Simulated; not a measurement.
# Cd5: results and run times by method

Cd5 has 5 atoms, and is taken here with a charge of +1 and with spin multiplicity 2. A run at the RPA@PBE/def2-TZVP level (200 basis functions) took 17 s, on 4 threads of an Arm Neoverse V2, building on an earlier run. Every run below took under a minute.

Neighbour distances: Cd–Cd 3.12 to 3.13 Å. Single points, computed with an electronic-structure code. Settings: unrestricted; no search from other starts. Each one ran with 4 threads of an Arm Neoverse V2.

| Method | Basis | Energy (hartree) | Correlation energy (hartree) | Wall time | Notes |
| --- | --- | --- | --- | --- | --- |
| BLYP | def2-TZVP (200 functions) | −838.53311 | – | 5.5 s | core potential; started from an earlier run |
| PBE | def2-TZVP (200 functions) | −838.73698 | – | 5.5 s | core potential; started from an earlier run; also forces |
| r²SCAN | def2-TZVP (200 functions) | −838.98359 | – | 14 s | core potential; started from an earlier run |
| HF | STO-3G (135 functions) | −27057.82450 | – | 12 s |  |
| PBE0 | def2-TZVP (200 functions) | −838.66864 | – | 10 s | core potential; started from an earlier run |
| r²SCANh | def2-TZVP (200 functions) | −838.90494 | – | 19 s | core potential; started from an earlier run |
| ωB97M-V | def2-TZVP (200 functions) | −838.36664 | – | 36 s | core potential; started from an earlier run |
| MP2 | def2-TZVP (200 functions) | −836.69996 | −2.50470 | 11 s | no frozen orbitals; core potential; started from an earlier run |
| RPA@PBE | def2-TZVP (200 functions) | −837.33305 | −3.22735 | 17 s | no frozen orbitals; core potential; started from an earlier run |

No ratio to PBE/def2-TZVP is drawn for the higher levels, since the runs differ in settings. ⟨S²⟩ of the unrestricted determinant reaches 1.01, against 0.75 for a pure spin state.

The RPA@PBE/def2-TZVP run was launched with `dft run in.yaml --threads 4 --pin off --events-out ev --progress --plain --max-ram 4787MiB`.

Each time is the wall time of a single run on a shared host, where other jobs can slow it. The program was a development build of December 2026, and later builds may differ in speed. Results belong to these settings; their convergence is not shown here.
